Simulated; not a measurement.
# CF2Ge at 2 levels of theory: results, times and hardware

CF2Ge (SMILES [F+]1[C-]2[F+][Ge-]12) has 4 atoms, and is taken here as neutral and with spin multiplicity 1. A run at the r²SCAN-D4/def2-SVP level (74 basis functions) needed 2.0 s, on 1 thread of an Arm Neoverse V1.

Neighbour distances: Ge–F 2.14 Å, Ge–C 1.98 Å, C–F 1.51 Å. Single points, computed with an electronic-structure code. Each run used 1 thread of an Arm Neoverse V1.
- r²SCAN-D4 (def2-SVP, 74 functions; no search from other starts): 2.0 s; energy −2314.07406 hartree
- HF (STO-3G, 33 functions): 0.20 s; energy −2285.03393 hartree

No cost ratio is given, since the runs differ in settings.

The r²SCAN-D4/def2-SVP run was launched with `dft run input.yaml --threads 1 --pin off --max-ram 2610MiB --events-out events.jsonl --progress --plain --runs-dir runs`.

Each time is the wall time of a single run on a host shared with other jobs, which makes it rough. The times of the program are those of a development build of December 2026. Unless noted, its times include a search for a lower state from other starts. The results hold for the settings shown, and need not be converged.
